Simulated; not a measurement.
YAl2N3 at 2 levels of theory: results, times and hardware

The system is a crystal of composition YAl2N3. A run at the r²SCAN level (12 atoms, 6×6×6 k mesh) finished in 62 s, on 1 thread of an Arm Neoverse V2. Every run below took under five minutes.

Cell: 12 atoms, space group Cmc2_1, edges of 5.855, 5.855 and 5.155 Å, angles of 90°, 90° and 59.2°, 12.64 Å³ per atom. Single points, computed with an electronic-structure code. Settings: a 6×6×6 k mesh; no spin polarisation. Hardware for each run: 1 thread of an Arm Neoverse V2.

Method  Basis        Gap (eV)  Pressure (GPa)  Largest force (eV/Å)  Wall time  Notes
PBE     PAW, 420 eV  2.30      –               –                     46 s       started from an earlier run; also analysis of states
r²SCAN  PAW, 500 eV  2.72      −3.2            0.147                 62 s       also forces and stress

No cost ratio is given, since the runs differ in settings.

The r²SCAN run was launched with:
    dft run input.yaml --threads 1 --pin off --max-ram 2560MiB --backend cpu --events-out ev --progress --plain --runs-dir out

Each time is the wall time of a single run on a host shared with other jobs, which makes it rough. The program was a development build of December 2026, and later builds may differ in speed. Gaps are read on the k mesh, which can miss the band edges. Results belong to these settings; their convergence is not shown here.
